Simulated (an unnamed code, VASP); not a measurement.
# Mg8Al15SbO32 at 2 levels of theory: results, times and hardware

The system is a supercell of composition Mg8Al15SbO32 with a charge of +1 per cell. A run at the HSE06 level (56 atoms, 1×1×1 shifted k mesh) needed 69 s in the unnamed code, on one NVIDIA H100 GPU and 2 threads of an AMD EPYC 7R13 (Zen 3).

Cell: 56 atoms, edges of 8.106 Å, angles of 90°, 9.51 Å³ per atom. Single point with forces, populations and analysis of states, run with the unnamed code. Settings: plane waves to 420 eV with PAW; a 1×1×1 shifted k mesh; spin-polarised; symmetry off. HSE06 took 69 s on one NVIDIA H100 GPU and 2 threads of an AMD EPYC 7R13 (Zen 3). Result: gap 1.50 eV, largest force 0.272 eV/Å, net moment 1.00 μB.

Starting cell: 56 atoms, edges of 8.106 Å, angles of 90°, 9.51 Å³ per atom. Its atoms' positions may differ from those above. Relaxation of the atoms, run with VASP 6.6.1. Further output: populations. Settings: plane waves to 520 eV with PAW (Al, Mg, O, Sb); a 1×1×1 shifted k mesh; spin-polarised; symmetry off; PBEsol with 4 MPI ranks on an Intel Xeon Platinum 8488C (Sapphire Rapids). Result: net moment 0.94 μB.

The HSE06 run was launched with `dft run in.yaml --threads 2 --pin off --max-ram 20900MiB --runs-dir r --events-out ev --progress --plain --backend cuda --devices 0, --max-vram 18GiB`.

Times are wall-clock times, each measured once on a host shared with other jobs, which makes it rough. Other jobs may have used the GPU too. The unnamed code was a development build of December 2026, and later builds may differ in speed. With spin, its times can include a search for a lower state. Gaps lie between the cell's highest filled and lowest empty level on the k mesh. The 1×1×1 mesh is coarse, and a denser one would cost more. The results hold for the settings shown, and need not be converged.
